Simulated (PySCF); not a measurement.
# C2H5GeO2S: results and run times by method

C2H5GeO2S (SMILES C[S][GeH2][C](=O)[O-]) has 11 atoms, and is taken here with a charge of −1 and with spin multiplicity 1. A TDDFT calculation at the PBE0/def2-SVPD level (191 basis functions) took 36 s in PySCF, on 1 thread of an Arm Neoverse V1. Every run below took under a minute.

Neighbour distances include: Ge–S 2.31 Å, Ge–C 2.39 Å, C–S 1.82 Å, C–O 1.18 Å. TDDFT calculation with polarisability and fields on a grid, computed with PySCF 2.14.0 (with in-house routines). Settings: def2-SVPD (191 functions); density fitting. PBE0 (6 singlets and 2 triplets) took 36 s on 1 thread of an Arm Neoverse V1. Result: lowest singlet excitation 4.20 eV, HOMO–LUMO gap 5.26 eV.

Another geometry was used too. Neighbour distances include: Ge–S 2.28 Å, Ge–C 2.10 Å, C–S 1.82 Å, C–O 1.23 Å. TDDFT calculation with polarisability, computed with PySCF 2.14.0 (with in-house routines). Settings: def2-SVPD (191 functions); density fitting; continuum solvent, benzene. B3LYP (6 singlets) took 24 s on 1 thread of an Arm Neoverse V1. Result: lowest singlet excitation 4.40 eV, HOMO–LUMO gap 5.32 eV.

Times are wall-clock times, each measured once on a host shared with other jobs, which makes it rough. The results hold for the settings shown, and need not be converged.
